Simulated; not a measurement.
# How long does r²SCAN take for ScRu3?

The system is a crystal of composition ScRu3. A relaxation of cell and atoms at the r²SCAN level (4 atoms, 6×6×6 k mesh) needed 28 s, on 1 thread of a virtual AMD Turin (Zen 5). Every run below took under a minute.

Starting cell: 4 atoms, space group Fm-3m, edges of 4.523 Å, angles of 60°, 16.35 Å³ per atom. Relaxations of cell and atoms, run with an electronic-structure code. Settings: a 6×6×6 k mesh; no spin polarisation.
- PBE (plane waves to 420 eV with PAW): 12 s on 1 thread of an Arm Neoverse V1; relaxed volume 15.18 Å³/atom, no gap
- r²SCAN (plane waves to 500 eV with PAW): 28 s on 1 thread of a virtual AMD Turin (Zen 5); relaxed volume 14.93 Å³/atom, no gap

No ratio is drawn from the two times, since the runs differ in hardware and settings.

The r²SCAN run was launched with `dft run input.yaml --threads 1 --pin off --max-ram 3072MiB --backend cpu --events-out ev --progress --plain --runs-dir out`.

Each time is the wall time of a single run on a host shared with other jobs, which makes it rough. The program was a development build of December 2026, and later builds may differ in speed. Results belong to these settings; their convergence is not shown here.
